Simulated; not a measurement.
# Timings for C2H6F2Si: PBE, PBE0 and more

C2H6F2Si has 11 atoms, and is taken here with a charge of +1 and with spin multiplicity 2. A run at the PBE0-D4/def2-TZVP level (197 basis functions) needed 10 s, on 4 threads of an Intel Xeon at 2.5 GHz, building on an earlier run. Every run below took under a minute.

Neighbour distances: Si–F 1.62 Å, Si–C 1.85 Å, C–H 1.10 Å. Single points, run with an electronic-structure code. Settings: def2-TZVP (197 functions); unrestricted; no search from other starts; started from an earlier run. Hardware for each run: 4 threads of an Intel Xeon at 2.5 GHz.

| Method | Energy (hartree) | Wall time |
| --- | --- | --- |
| PBE-D4 | −568.45621 | 8.1 s |
| r²SCAN-D4 | −568.74722 | 13 s |
| PBE0-D4 | −568.48499 | 10 s |

No ratio to PBE-D4 is drawn for r²SCAN-D4 or PBE0-D4, because of a start from an earlier run.

The PBE0-D4 run was launched with `dft run in.yaml --threads 4 --pin off --events-out ev --progress --plain --max-ram 3916MiB`.

Each time is the wall time of a single run on a shared host, where other jobs can slow it. The program was a development build of December 2026, and later builds may differ in speed. Results belong to these settings; their convergence is not shown here.
